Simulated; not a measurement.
# CH8B2InN at 11 levels of theory: results, times and hardware

CH8B2InN (SMILES CB[BH][InH][NH2]) has 13 atoms, and is taken here as neutral and with spin multiplicity 1. A run at the CCSD(T)/def2-TZVPP level (286 basis functions) finished in 2.1 min, on 4 threads of an AMD EPYC 9R45 (Zen 5).

Neighbour distances include: In–N 2.02 Å, In–B 2.27 Å, B–C 1.57 Å, B–B 1.60 Å. Single points, run with an electronic-structure code. Settings: core potential. Each run used 4 threads of an AMD EPYC 9R45 (Zen 5).

| Method | Basis | Energy (hartree) | Correlation energy (hartree) | HOMO–LUMO gap (eV) | Dipole (D) | Wall time | Notes |
| --- | --- | --- | --- | --- | --- | --- | --- |
| BLYP-D4 | def2-TZVPP (286 functions) | −337.41194 | – | 2.76 | – | 1.2 s |  |
| revPBE-D4 | def2-TZVPP (286 functions) | −337.54476 | – | 2.75 | – | 1.1 s |  |
| B97M-V | def2-TZVPP (286 functions) | −337.53525 | – | 3.22 | – | 4.3 s |  |
| r²SCAN-D4 | def2-TZVPP (286 functions) | −337.49283 | – | 3.22 | 1.05 | 2.2 s | also forces |
| HSE06-D4 | def2-TZVPP (286 functions) | −337.31715 | – | 4.04 | – | 1.9 s |  |
| PBE0-D4 | def2-TZVPP (286 functions) | −337.32876 | – | 4.82 | – | 1.6 s |  |
| r²SCAN0-D4 | def2-TZVPP (286 functions) | −337.44568 | – | 5.14 | – | 2.2 s |  |
| PBE-QIDH | def2-TZVPP (286 functions) | −337.09219 | – | – | – | 3.2 s | 8 frozen orbitals |
| MP2 | def2-QZVPP (550 functions) | −336.68270 | −1.11417 | – | – | 12 s | 8 frozen orbitals |
| RPA@PBE | def2-TZVPP (286 functions) | −336.95361 | −1.45894 | – | – | 4.4 s | 8 frozen orbitals |
| CCSD(T) | def2-TZVPP (286 functions) | −336.52502 | −0.96515 | – | – | 2.1 min | 8 frozen orbitals |

At the same numerical settings on the same kind of machine, PBE-QIDH/def2-TZVPP took about 2.7 times as long as BLYP-D4/def2-TZVPP, RPA@PBE/def2-TZVPP about 3.6 times and CCSD(T)/def2-TZVPP about 110 times. No ratio to BLYP-D4/def2-TZVPP is drawn for r²SCAN-D4/def2-TZVPP or MP2/def2-QZVPP, since the runs differ in settings.

The CCSD(T)/def2-TZVPP run was launched with `dft run in.yaml --threads 4 --pin off --events-out ev --progress --plain --max-ram 10444MiB`.

Each time is the wall time of a single run on a host shared with other jobs, which makes it rough. The program was a development build of December 2026, and later builds may differ in speed. Unless noted, its times include a search for a lower state from other starts. The results hold for the settings shown, and need not be converged.
